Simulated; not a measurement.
# Li5Mg at 2 levels of theory: results, times and hardware

The system is a crystal of composition Li5Mg. A relaxation of cell and atoms at the r²SCAN level (6 atoms, 12×12×8 k mesh) finished in 87 s, on 1 thread of an Intel Xeon Platinum 8488C (Sapphire Rapids).

Starting cell: 6 atoms, space group P6/mmm, edges of 5.672, 5.672 and 4.555 Å, angles of 90°, 90° and 120°, 21.15 Å³ per atom. Relaxations of cell and atoms, run with an electronic-structure code. Settings: a 12×12×8 k mesh; no spin polarisation.

| Method | Basis | Relaxed volume (Å³/atom) | Gap (eV) | Wall time | Hardware |
| --- | --- | --- | --- | --- | --- |
| PBE | PAW, 420 eV | 21.23 | none | 29 s | 1 thread, Intel Xeon 6975P-C (Granite Rapids) |
| r²SCAN | PAW, 500 eV | 21.57 | none | 87 s | 1 thread, Intel Xeon Platinum 8488C (Sapphire Rapids) |

No ratio is drawn from the two times, since the runs differ in hardware and settings.

The r²SCAN run was launched with `dft run input.yaml --threads 1 --pin off --max-ram 3072MiB --backend cpu --events-out ev --progress --plain --runs-dir out`.

Each time is the wall time of a single run on a host shared with other jobs, which makes it rough. The program was a development build of December 2026, and later builds may differ in speed. The results hold for the settings shown, and need not be converged.
